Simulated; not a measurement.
# The cost of calculations on W14Al

The system is a supercell of composition W14Al. A run at the r²SCAN level (15 atoms, 3×3×3 k mesh) took 6.0 s, on 8 threads of an Intel Xeon 6975P-C (Granite Rapids).

Cell: 15 atoms, edges of 6.368 Å, angles of 90°, 17.22 Å³ per atom. Single points with forces, run with an electronic-structure code. Settings: a 3×3×3 k mesh; no spin polarisation. Each one ran with 8 threads of an Intel Xeon 6975P-C (Granite Rapids).

| Method | Basis | Gap (eV) | Largest force (eV/Å) | Wall time |
| --- | --- | --- | --- | --- |
| LDA | PAW (an earlier set), 420 eV | none | 0.218 | 2.8 s |
| PBEsol | PAW (an earlier set), 420 eV | none | 0.138 | 2.9 s |
| r²SCAN | PAW (an earlier set), 500 eV | none | 0.119 | 6.0 s |

No ratio to LDA is drawn for r²SCAN, since the runs differ in settings.

The r²SCAN run was launched with `dft run input.yaml --threads 8 --pin off --max-ram 18841MiB --backend cpu --events-out ev --progress --plain --runs-dir out`.

Times are wall-clock times, each measured once on a host shared with other jobs, which makes it rough. The times of the program are those of a development build of December 2026. The results hold for the settings shown, and need not be converged.
